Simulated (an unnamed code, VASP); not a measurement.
# The cost of calculations on Pt3C

The system is a crystal of composition Pt3C. A run at the r²SCAN level (4 atoms, 9×9×9 k mesh) finished in 2.1 min in VASP, with 1 MPI rank on an Intel Xeon Platinum 8259CL (Cascade Lake).

Starting cell: 4 atoms, space group Pm-3m, edges of 3.602 Å, angles of 90°, 11.69 Å³ per atom. Relaxation of cell and atoms, computed with the unnamed code. Settings: plane waves to 420 eV with PAW; a 6×6×6 k mesh; no spin polarisation; PBE. Result: relaxed volume 14.29 Å³/atom, no gap.

Another cell: 4 atoms, space group Pm-3m, edges of 3.690 Å, angles of 90°, 12.56 Å³ per atom. Single point, run with VASP 6.6.1. Settings: plane waves to 660 eV with PAW (C, Pt); a 9×9×9 k mesh; no spin polarisation. r²SCAN took 2.1 min with 1 MPI rank on an Intel Xeon Platinum 8259CL (Cascade Lake). Result: no gap, pressure 35.1 GPa.

The time of r²SCAN includes a first step with PBE, which took 35 s.

Each step of the r²SCAN run was launched with `mpirun -np 1 vasp_std > vasp.out`.

Times are wall-clock times, each measured once on a host shared with other jobs, which makes it rough. The unnamed code was a development build of December 2026. The results hold for the settings shown, and need not be converged.
